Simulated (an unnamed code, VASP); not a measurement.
# Ba3Sr13O16 at 2 levels of theory: results, times and hardware

The system is a periodic cell of composition Ba3Sr13O16. A run at the HSE06 level (64 atoms, 1×1×1 k mesh) needed 5.5 min in the unnamed code, on 7 threads of an Arm Neoverse V2.

Cell: 64 atoms, space group P1, edges of 10.352 Å, angles of 90°, 17.33 Å³ per atom. Single point with forces, populations and analysis of states, computed with the unnamed code. Settings: plane waves to 420 eV with PAW; a 1×1×1 k mesh; no spin polarisation. HSE06 took 5.5 min on 7 threads of an Arm Neoverse V2. Result: gap 3.84 eV, largest force 0.092 eV/Å.

The cell is the same as above. Single point with forces and stress, run with VASP 6.6.1. Settings: plane waves to 600 eV with PAW (Ba_sv, O, Sr_sv); a 1×1×1 shifted k mesh; no spin polarisation. PBEsol result: gap 4.70 eV, pressure 0.9 GPa, largest force 0.100 eV/Å.

Times are wall-clock times, each measured once on a host shared with other jobs, which makes it rough. The times of the unnamed code are those of a development build of December 2026. Gaps are read on the k mesh, which can miss the band edges. The results hold for the settings shown, and need not be converged.
